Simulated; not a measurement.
# C33H30N2S6 at 2 levels of theory: results, times and hardware

C33H30N2S6 has 71 atoms, and is taken here with a charge of +1 and with spin multiplicity 2. A run at the PBE0-D4/def2-SVP level (748 basis functions) took 16 s, on one NVIDIA H100 GPU and 4 threads of an AMD EPYC 7R13 (Zen 3). Every run below took under a minute.

Neighbour distances: C–S 1.75 to 1.77 Å, C–N 1.18 to 1.45 Å, C–C 1.40 to 1.50 Å, C–H 1.10 to 1.12 Å. Single points, computed with an electronic-structure code. Settings: def2-SVP (748 functions); unrestricted; no search from other starts; density fitting. Hardware for each run: one NVIDIA H100 GPU and 4 threads of an AMD EPYC 7R13 (Zen 3).
- PBE-D4 (started from an earlier run): 13 s; energy −3769.65085 hartree
- PBE0-D4: 16 s; energy −3769.93155 hartree

No ratio is drawn from the two times, since the runs differ in settings.

The PBE0-D4 run was launched with `dft run in.yaml --threads 4 --pin off --events-out ev --progress --plain --max-ram 66560MiB --backend cuda --devices 0, --max-vram 37GiB`.

Times are wall-clock times, each measured once on a host shared with other jobs, which makes it rough. Other jobs may have used the GPU too. The program was a development build of December 2026, and later builds may differ in speed. Results belong to these settings; their convergence is not shown here.
